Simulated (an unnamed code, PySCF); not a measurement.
# What B3LYP cost for SiI4

SiI4 (SMILES I[Si](I)(I)I) has 5 atoms, and is taken here as neutral and with spin multiplicity 3, which need not be its ground state. A run at the B3LYP-D4/def2-TZVP level (237 basis functions) finished in 7.1 min in PySCF, on 2 threads of an Intel Xeon 6975P-C (Granite Rapids).

Neighbour distances: Si–I 2.45 Å. Single point, computed with PySCF 2.14.0. Settings: def2-TZVP (237 functions); unrestricted; density fitting; core potential. B3LYP-D4 took 7.1 min on 2 threads of an Intel Xeon 6975P-C (Granite Rapids). Result: energy −1480.79066 hartree.

Another geometry was used too. Neighbour distances: Si–I 2.43 Å. Single point, computed with the unnamed code. Settings: def2-SVP (122 functions); unrestricted; core potential; B97M-V. Result: energy −1480.13754 hartree.

The B3LYP-D4/def2-TZVP run was launched with `python input.py`.

Times are wall-clock times, each measured once on a shared host, where other jobs can slow it. Results belong to these settings; their convergence is not shown here.
